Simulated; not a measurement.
# CH3FSi2 at 2 levels of theory: results, times and hardware

CH3FSi2 has 7 atoms, and is taken here as neutral and with spin multiplicity 1. A run at the r²SCAN-D4/def2-SVP level (79 basis functions) took 1.9 s, on 2 threads of an Arm Neoverse V1. Every run below took under ten seconds.

Neighbour distances: Si–Si 2.32 Å, Si–C 1.97 Å, C–F 1.40 Å, C–H 1.09 Å. No bond of normal length joins CHFSi2, H and H, which come within 0.78 Å. Single points, run with an electronic-structure code. Each run used 2 threads of an Arm Neoverse V1.

| Method | Basis | Energy (hartree) | Wall time | Notes |
| --- | --- | --- | --- | --- |
| r²SCAN-D4 | def2-SVP (79 functions) | −718.11479 | 1.9 s | no search from other starts |
| HF | STO-3G (31 functions) | −708.15910 | 0.14 s |  |

No cost ratio is given, since the runs differ in settings.

The r²SCAN-D4/def2-SVP run was launched with `dft run input.yaml --threads 2 --pin off --max-ram 4350MiB --events-out events.jsonl --progress --plain --runs-dir runs`.

Each time is the wall time of a single run on a host shared with other jobs, which makes it rough. The program was a development build of December 2026, and later builds may differ in speed. Unless noted, its times include a search for a lower state from other starts. The results hold for the settings shown, and need not be converged.
